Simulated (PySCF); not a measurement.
# Pm4S4: results and run times by method

Pm4S4 has 8 atoms, and is taken here with a charge of +4 and with spin multiplicity 1. A run at the CAM-B3LYP level (204 basis functions) finished in 37 s in PySCF, on 4 threads of an Arm Neoverse V2, building on an earlier run. Every run below took under a minute.

Neighbour distances: Pm–Pm 4.08 Å, Pm–S 2.74 Å. Single points with forces, computed with PySCF 2.14.0. Settings: Pm lcecp-1-SVP with ECP50, S def2-SVP (204 functions); density fitting; 4 f electrons in the core, outside the multiplicity; started from an earlier run. Each run used 4 threads of an Arm Neoverse V2.

| Method | Energy (hartree) | HOMO–LUMO gap (eV) | Wall time |
| --- | --- | --- | --- |
| BLYP | −1727.61268 | 3.01 | 20 s |
| PBE | −1727.12618 | 3.06 | 21 s |
| CAM-B3LYP | −1727.61467 | 6.93 | 37 s |
| TPSSh | −1727.84373 | 3.92 | 29 s |

No ratio to PBE is drawn for CAM-B3LYP or TPSSh, because of a start from an earlier run.

The CAM-B3LYP run was launched with `OMP_NUM_THREADS=4 python run.py`.

Times are wall-clock times, each measured once on a host shared with other jobs, which makes it rough. Results belong to these settings; their convergence is not shown here.
